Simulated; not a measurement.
# Timings for C4H5Li: HF and r²SCAN

C4H5Li has 10 atoms, and is taken here as neutral and with spin multiplicity 1. A run at the r²SCAN-D4/def2-SVP level (90 basis functions) needed 2.1 s, on 2 threads of an Arm Neoverse V1. Every run below took under ten seconds.

Neighbour distances: C–C 1.34 to 1.56 Å, Li–C 1.90 to 2.51 Å, C–H 1.08 to 1.10 Å. Single points, computed with an electronic-structure code. Each run used 2 threads of an Arm Neoverse V1.

| Method | Basis | Energy (hartree) | Wall time | Notes |
| --- | --- | --- | --- | --- |
| r²SCAN-D4 | def2-SVP (90 functions) | −162.63611 | 2.1 s | no search from other starts |
| HF | STO-3G (30 functions) | −159.74371 | 0.12 s |  |

No cost ratio is given, since the runs differ in settings.

The r²SCAN-D4/def2-SVP run was launched with `dft run input.yaml --threads 2 --pin off --max-ram 4350MiB --events-out events.jsonl --progress --plain --runs-dir runs`.

Each time is the wall time of a single run on a shared host, where other jobs can slow it. The times of the program are those of a development build of December 2026. Unless noted, its times include a search for a lower state from other starts. The results hold for the settings shown, and need not be converged.
